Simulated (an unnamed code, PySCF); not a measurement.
How long does CCSD(T) take for C4H4F2Ge?

C4H4F2Ge (SMILES FC1=[CH][GeH]([F])[CH]=C1) has 11 atoms, and is taken here as neutral and with spin multiplicity 1. A run at the CCSD(T)/def2-SVP level (136 basis functions) needed 28 s in the unnamed code, on 4 threads of an Arm Neoverse V2.

Neighbour distances include: Ge–F 1.75 Å, Ge–C 1.94 to 1.96 Å, C–F 1.34 Å, C–C 1.34 to 1.49 Å. Single points, computed with the unnamed code. Each one ran with 4 threads of an Arm Neoverse V2.

Method   Basis                       Energy (hartree)  Correlation energy (hartree)  Wall time  Notes
MP2      def2-TZVPP (290 functions)  −2429.55103       −1.36638                      7.5 s      15 frozen orbitals
CCSD(T)  def2-SVP (136 functions)    −2428.66377       −1.17056                      28 s       15 frozen orbitals

No cost ratio is given, since the runs differ in settings.

Another geometry was used too. Neighbour distances include: Ge–F 1.76 Å, Ge–C 1.96 to 1.97 Å, C–F 1.34 Å, C–C 1.33 to 1.46 Å. TDDFT calculation with polarisability, run with PySCF 2.14.0 (with in-house routines). Settings: def2-SVPD (196 functions); density fitting; PBE0 (6 singlets and 2 triplets). Result: lowest singlet excitation 4.10 eV, HOMO–LUMO gap 5.08 eV.

Neighbour distances include: Ge–F 1.76 Å, Ge–C 1.96 to 1.97 Å, C–F 1.34 Å, C–C 1.33 to 1.46 Å. Single point, computed with the unnamed code. Settings: def2-SVP (136 functions); no search from other starts. r²SCAN-D4 took 1.7 s on 4 threads of an Arm Neoverse V2. Result: energy −2430.79714 hartree.

The CCSD(T)/def2-SVP run was launched with:
    dft run input.yaml --threads 4 --pin off --max-ram 7830MiB --events-out events.jsonl --progress --plain --runs-dir runs

Times are wall-clock times, each measured once on a host shared with other jobs, which makes it rough. The times of the unnamed code are those of a development build of December 2026. Unless noted, its times include a search for a lower state from other starts. Results belong to these settings; their convergence is not shown here.
